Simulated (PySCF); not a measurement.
# How long does B3LYP take for C4H5FO?

C4H5FO (SMILES O=C(F)C1CC1) has 11 atoms, and is taken here as neutral and with spin multiplicity 1. An NMR calculation at the B3LYP/pcSseg-2 level (286 basis functions) took 32 s in PySCF, on 1 thread of an Arm Neoverse V1. Every run below took under a minute.

Neighbour distances: C–F 1.34 Å, C–O 1.19 Å, C–C 1.47 to 1.51 Å, C–H 1.09 Å. NMR calculations, run with PySCF 2.14.0 (with in-house routines). Settings: pcSseg-2 (286 functions); density fitting. Each run used 1 thread of an Arm Neoverse V1.
- B97-D: 48 s; mean C shielding 125.1 ppm, mean H shielding 30.19 ppm, HOMO–LUMO gap 5.80 eV
- KT3: 48 s; mean C shielding 129.9 ppm, mean H shielding 30.17 ppm, HOMO–LUMO gap 5.91 eV
- B3LYP: 32 s; mean C shielding 124.3 ppm, mean H shielding 30.20 ppm, HOMO–LUMO gap 7.95 eV
- PBE0: 31 s; mean C shielding 129.5 ppm, mean H shielding 30.06 ppm, HOMO–LUMO gap 8.50 eV
- ωB97X-D: 46 s; mean C shielding 129.3 ppm, mean H shielding 30.17 ppm, HOMO–LUMO gap 12.30 eV

On like hardware and at like settings, PBE0 took about 0.66 times as long as B97-D. A ratio under one can come from fewer iterations or a quieter host.

Times are wall-clock times, each measured once on a host shared with other jobs, which makes it rough. The results hold for the settings shown, and need not be converged.
